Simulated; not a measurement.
# C40H32: results and run times by method

C40H32 (SMILES [H]C=Cc1ccc(C=Cc2ccc(C=Cc3ccc(C=Cc4ccc(C=Cc5ccccc5)cc4)cc3)cc2)cc1) has 72 atoms, and is taken here as neutral and with spin multiplicity 3, which need not be its ground state. A run at the PBE0-D4/def2-SVP level (720 basis functions) finished in 34 s, on one NVIDIA H100 GPU and 2 threads of an AMD EPYC 7R13 (Zen 3). Every run below took under a minute.

Neighbour distances: C–C 1.35 to 1.47 Å, C–H 1.10 to 1.11 Å. Single points, run with an electronic-structure code. Settings: def2-SVP (720 functions); unrestricted; no search from other starts; density fitting. Each run used one NVIDIA H100 GPU and 2 threads of an AMD EPYC 7R13 (Zen 3).
- PBE-D4 (started from an earlier run): 9.5 s; energy −1540.45032 hartree
- PBE0-D4: 34 s; energy −1540.57353 hartree

No ratio is drawn from the two times, since the runs differ in settings.

The PBE0-D4 run was launched with `dft run in.yaml --threads 2 --pin off --events-out ev --progress --plain --max-ram 22528MiB --backend cuda --devices 0, --max-vram 18GiB`.

Each time is the wall time of a single run on a shared host, where other jobs can slow it. Other jobs may have used the GPU too. The program was a development build of December 2026, and later builds may differ in speed. The results hold for the settings shown, and need not be converged.
